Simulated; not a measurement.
# AlGeHBrF: results and run times by method

AlGeHBrF (SMILES [F][Al][GeH+][Br]) has 5 atoms, and is taken here with a charge of +1 and with spin multiplicity 2. A run at the r²SCAN-D4/def2-SVP level (101 basis functions) finished in 2.4 s, on 2 threads of an Intel Xeon Platinum 8375C (Ice Lake).

Neighbour distances: Ge–Br 2.30 Å, Al–Ge 2.57 Å, Al–F 1.62 Å, Ge–H 1.61 Å. Single points, computed with an electronic-structure code. Settings: unrestricted. Each run used 2 threads of an Intel Xeon Platinum 8375C (Ice Lake).

| Method | Basis | Energy (hartree) | Wall time | Notes |
| --- | --- | --- | --- | --- |
| r²SCAN-D4 | def2-SVP (101 functions) | −4993.01174 | 2.4 s | no search from other starts |
| HF | STO-3G (51 functions) | −4933.96047 | 0.54 s |  |

No ratio is drawn from the two times, since the runs differ in settings.

The r²SCAN-D4/def2-SVP run was launched with `dft run input.yaml --threads 2 --pin off --max-ram 4350MiB --events-out events.jsonl --progress --plain --runs-dir runs`.

Times are wall-clock times, each measured once on a host shared with other jobs, which makes it rough. The program was a development build of December 2026, and later builds may differ in speed. Unless noted, its times include a search for a lower state from other starts. Results belong to these settings; their convergence is not shown here.
